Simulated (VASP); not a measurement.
# What PBE and r²SCAN cost for K26Br27

The system is a supercell of composition K26Br27 with a charge of −1 per cell. A run at the r²SCAN level (53 atoms, 2×2×2 k mesh) took 11 min in VASP, on one NVIDIA H100 GPU and 1 MPI rank on an AMD EPYC 7R13 (Zen 3).

Cell: 53 atoms, edges of 14.001 Å, angles of 60°, 36.62 Å³ per atom. Single points with forces and stress, run with VASP 6.6.1. Settings: plane waves to 520 eV with PAW (Br, K_sv); a 2×2×2 k mesh; no spin polarisation. Each one ran with one NVIDIA H100 GPU and 1 MPI rank on an AMD EPYC 7R13 (Zen 3).

| Method | Largest force (eV/Å) | Wall time | Notes |
| --- | --- | --- | --- |
| PBE | 0.009 | 3.3 min |  |
| r²SCAN | 0.026 | 11 min | also field gradients |

No cost ratio is given, since the runs differ in settings. The time of r²SCAN includes a first step with PBE, which took 3.4 min. A busy host probably lengthened the runs of PBE and r²SCAN.

Each step of the r²SCAN run was launched with `mpirun -np 1 vasp_std > vasp.out`.

Times are wall-clock times, each measured once on a host shared with other jobs, which makes it rough. Other jobs may have used the GPU too. The results hold for the settings shown, and need not be converged.
